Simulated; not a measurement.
# What HF and r²SCAN cost for LiSiNH2O

LiSiNH2O (SMILES [Li][Si](N)=O) has 6 atoms, and is taken here as neutral and with spin multiplicity 1. A run at the r²SCAN-D4/def2-SVP level (65 basis functions) finished in 1.8 s, on 1 thread of an Arm Neoverse V2. Every run below took under ten seconds.

Neighbour distances: Si–O 1.52 Å, Si–N 1.74 Å, Li–Si 2.42 Å, N–H 1.01 Å. Single points, computed with an electronic-structure code. Hardware for each run: 1 thread of an Arm Neoverse V2.
- r²SCAN-D4 (def2-SVP, 65 functions; no search from other starts): 1.8 s; energy −427.91641 hartree
- HF (STO-3G, 26 functions): 0.10 s; energy −421.62154 hartree

No cost ratio is given, since the runs differ in settings.

The r²SCAN-D4/def2-SVP run was launched with `dft run input.yaml --threads 1 --pin off --max-ram 2610MiB --events-out events.jsonl --progress --plain --runs-dir runs`.

Each time is the wall time of a single run on a host shared with other jobs, which makes it rough. The program was a development build of December 2026, and later builds may differ in speed. Unless noted, its times include a search for a lower state from other starts. Results belong to these settings; their convergence is not shown here.
